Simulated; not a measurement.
Timings for C2HOSe: HF and r²SCAN

C2HOSe (SMILES OC#C[Se]) has 5 atoms, and is taken here as neutral and with spin multiplicity 2. A run at the r²SCAN-D4/def2-SVP level (79 basis functions) took 5.1 s, on 1 thread of an Arm Neoverse V1. Every run below took under ten seconds.

Neighbour distances: C–Se 1.77 Å, C–O 1.29 Å, C–C 1.22 Å, O–H 0.97 Å. Single points, computed with an electronic-structure code. Settings: unrestricted. Each one ran with 1 thread of an Arm Neoverse V1.

Method     Basis                    Energy (hartree)  Wall time  Notes
r²SCAN-D4  def2-SVP (79 functions)  −2552.98910       5.1 s      no search from other starts
HF         STO-3G (34 functions)    −2522.67719       1.2 s

No ratio is drawn from the two times, since the runs differ in settings. ⟨S²⟩ of the unrestricted determinant reaches 0.91, against 0.75 for a pure spin state.

The r²SCAN-D4/def2-SVP run was launched with:
    dft run input.yaml --threads 1 --pin off --max-ram 2610MiB --events-out events.jsonl --progress --plain --runs-dir runs

Each time is the wall time of a single run on a shared host, where other jobs can slow it. The times of the program are those of a development build of December 2026. Unless noted, its times include a search for a lower state from other starts. The results hold for the settings shown, and need not be converged.
